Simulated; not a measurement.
# How long does CCSD(T) take for CH2FOSe?

CH2FOSe (SMILES OC(F)[Se]) has 6 atoms, and is taken here as neutral and with spin multiplicity 2. A run at the CCSD(T)/def2-SVP level (84 basis functions) finished in 24 s, on 2 threads of an Arm Neoverse V1.

Neighbour distances include: C–Se 1.99 Å, C–F 1.38 Å, C–O 1.37 Å, O–H 0.98 Å. Single points, run with an electronic-structure code. Settings: unrestricted. Each one ran with 2 threads of an Arm Neoverse V1.

| Method | Basis | Energy (hartree) | Correlation energy (hartree) | Dipole (D) | Wall time | Notes |
| --- | --- | --- | --- | --- | --- | --- |
| PBE0 | def2-TZVPD (192 functions) | −2615.48167 | – | 0.74 | 24 s | also forces |
| MP2 | def2-TZVPP (169 functions) | −2614.14031 | −0.89710 | – | 15 s | 12 frozen orbitals |
| CCSD(T) | def2-SVP (84 functions) | −2613.43323 | −0.75402 | – | 24 s | 12 frozen orbitals |

No ratio to PBE0/def2-TZVPD is drawn for MP2/def2-TZVPP or CCSD(T)/def2-SVP, since the runs differ in settings.

Another geometry was used too. Neighbour distances include: C–Se 2.02 Å, C–F 1.36 Å, C–O 1.34 Å, O–H 0.97 Å. Single point, computed with an electronic-structure code. Settings: def2-SVP (84 functions); unrestricted; no search from other starts. r²SCAN-D4 took 5.1 s on 2 threads of an Arm Neoverse V1. Result: energy −2615.32080 hartree.

The CCSD(T)/def2-SVP run was launched with `dft run input.yaml --threads 2 --pin off --max-ram 4350MiB --events-out events.jsonl --progress --plain --runs-dir runs`.

Each time is the wall time of a single run on a host shared with other jobs, which makes it rough. The program was a development build of December 2026, and later builds may differ in speed. Unless noted, its times include a search for a lower state from other starts. The results hold for the settings shown, and need not be converged.
